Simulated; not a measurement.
# C3H10AlNO: results and run times by method

C3H10AlNO has 16 atoms, and is taken here as neutral and with spin multiplicity 3, which need not be its ground state. A run at the MP2/def2-QZVPP level (655 basis functions) finished in 24 s, on one NVIDIA H100 GPU and 1 thread of an AMD EPYC 7R13 (Zen 3). Every run below took under a minute.

Neighbour distances include: Al–O 1.71 Å, Al–N 1.79 Å, Al–C 1.95 Å, C–N 1.44 Å. The geometry need not be a minimum. Single points, run with an electronic-structure code. Settings: unrestricted. Each one ran with one NVIDIA H100 GPU and 1 thread of an AMD EPYC 7R13 (Zen 3).

| Method | Basis | Energy (hartree) | Correlation energy (hartree) | Wall time | Notes |
| --- | --- | --- | --- | --- | --- |
| PBE | def2-TZVP (252 functions) | −492.30947 | – | 24 s |  |
| r²SCAN | def2-TZVP (252 functions) | −492.59334 | – | 27 s |  |
| B3LYP | def2-TZVP (252 functions) | −492.79315 | – | 21 s |  |
| PBE0 | def2-TZVP (252 functions) | −492.34904 | – | 30 s |  |
| ωB97M-V | def2-TZVP (252 functions) | −492.61113 | – | 31 s |  |
| B2PLYP | def2-TZVP (252 functions) | −492.41994 | – | 31 s | 10 frozen orbitals |
| MP2 | def2-TZVPP (337 functions) | −491.71206 | −1.02435 | 9.5 s | 10 frozen orbitals |
| MP2 | def2-QZVPP (655 functions) | −491.81094 | −1.09687 | 24 s | 10 frozen orbitals |

No ratio to PBE/def2-TZVP is drawn for the higher levels, because of different settings or searches for a lower state.

The MP2/def2-QZVPP run was launched with `dft run in.yaml --threads 1 --pin off --events-out ev --progress --plain --max-ram 24576MiB --backend cuda --devices 0, --max-vram 18GiB`.

Each time is the wall time of a single run on a shared host, where other jobs can slow it. Other jobs may have used the GPU too. The times of the program are those of a development build of December 2026. Unless noted, its times include a search for a lower state from other starts. The results hold for the settings shown, and need not be converged.
